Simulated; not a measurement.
BeAsH2: results and run times by method

BeAsH2 has 4 atoms, and is taken here as neutral and with spin multiplicity 4, which need not be its ground state. A run at the CCSD(T)/def2-QZVPP level (185 basis functions) took 39 min, on 1 thread of an Arm Neoverse V1.

Neighbour distances: Be–As 2.18 Å, As–H 1.53 Å. Single points, run with an electronic-structure code. Settings: def2-QZVPP (185 functions). Each run used 1 thread of an Arm Neoverse V1.

Method   Energy (hartree)  Correlation energy (hartree)  Wall time  Notes
BLYP     −2251.69125       –                             25 s       unrestricted
PBE      −2251.28488       –                             22 s       unrestricted
B97M-V   −2251.25293       –                             71 s       unrestricted
r²SCAN   −2251.63922       –                             49 s       unrestricted
HF       −2249.87262       –                             27 s       unrestricted
B3LYP    −2251.70260       –                             31 s       unrestricted
PBE0     −2251.35494       –                             18 s       unrestricted
ωB97M-V  −2251.49525       –                             75 s       unrestricted
B2PLYP   −2251.21199       –                             30 s       15 frozen orbitals; unrestricted
CCSD(T)  −2250.05731       −0.19117                      39 min     15 frozen orbitals; restricted open-shell

No ratio to PBE is drawn for the higher levels, because of different settings or searches for a lower state.

The CCSD(T) run was launched with:
    dft run in.yaml --threads 1 --pin off --events-out ev --progress --plain --max-ram 2393MiB

Times are wall-clock times, each measured once on a shared host, where other jobs can slow it. The times of the program are those of a development build of December 2026. Unless noted, its times include a search for a lower state from other starts. Results belong to these settings; their convergence is not shown here.
